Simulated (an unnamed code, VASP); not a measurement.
# Os3Ir at 2 levels of theory: results, times and hardware

The system is a crystal of composition Os3Ir. A run at the r²SCAN level (4 atoms, 7×7×7 k mesh) took 77 s in VASP, with 1 MPI rank on an Intel Xeon.

Starting cell: 4 atoms, space group Pm-3m, edges of 3.736 Å, angles of 90°, 13.04 Å³ per atom. Relaxation of cell and atoms, run with the unnamed code. Settings: plane waves to 420 eV with PAW; a 6×6×6 k mesh; no spin polarisation; PBE. Result: relaxed volume 14.34 Å³/atom, no gap.

Another cell: 4 atoms, space group Pm-3m, edges of 3.832 Å, angles of 90°, 14.07 Å³ per atom. Single point, computed with VASP 6.6.1. Settings: plane waves to 660 eV with PAW (Ir, Os); a 7×7×7 k mesh; no spin polarisation. r²SCAN took 77 s with 1 MPI rank on an Intel Xeon. Result: no gap, pressure 1.5 GPa.

The time of r²SCAN includes a first step with PBE, which took 24 s.

Each step of the r²SCAN run was launched with `mpirun -np 1 vasp_std > vasp.out`.

Times are wall-clock times, each measured once on a shared host, where other jobs can slow it. The unnamed code was a development build of December 2026. Results belong to these settings; their convergence is not shown here.
